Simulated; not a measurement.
# C2H6KSn: results and run times by method

C2H6KSn has 10 atoms, and is taken here as neutral and with spin multiplicity 2. A run at the r²SCAN-D4/def2-SVP level (108 basis functions) took 5.1 s, on 2 threads of an Intel Xeon at 2.7 GHz. Every run below took under ten seconds.

Neighbour distances include: K–Sn 3.40 Å, Sn–C 2.16 Å, K–C 2.95 to 3.47 Å, C–C 1.49 Å. Single points, run with an electronic-structure code. Settings: unrestricted. Each run used 2 threads of an Intel Xeon at 2.7 GHz.

| Method | Basis | Energy (hartree) | Wall time | Notes |
| --- | --- | --- | --- | --- |
| r²SCAN-D4 | def2-SVP (108 functions) | −893.76014 | 5.1 s | no search from other starts; core potential |
| HF | STO-3G (56 functions) | −6634.49373 | 3.9 s |  |

No cost ratio is given, since the runs differ in settings. ⟨S²⟩ of the unrestricted determinant reaches 1.23, against 0.75 for a pure spin state.

The r²SCAN-D4/def2-SVP run was launched with `dft run input.yaml --threads 2 --pin off --max-ram 4350MiB --events-out events.jsonl --progress --plain --runs-dir runs`.

Each time is the wall time of a single run on a shared host, where other jobs can slow it. The program was a development build of December 2026, and later builds may differ in speed. Unless noted, its times include a search for a lower state from other starts. Results belong to these settings; their convergence is not shown here.
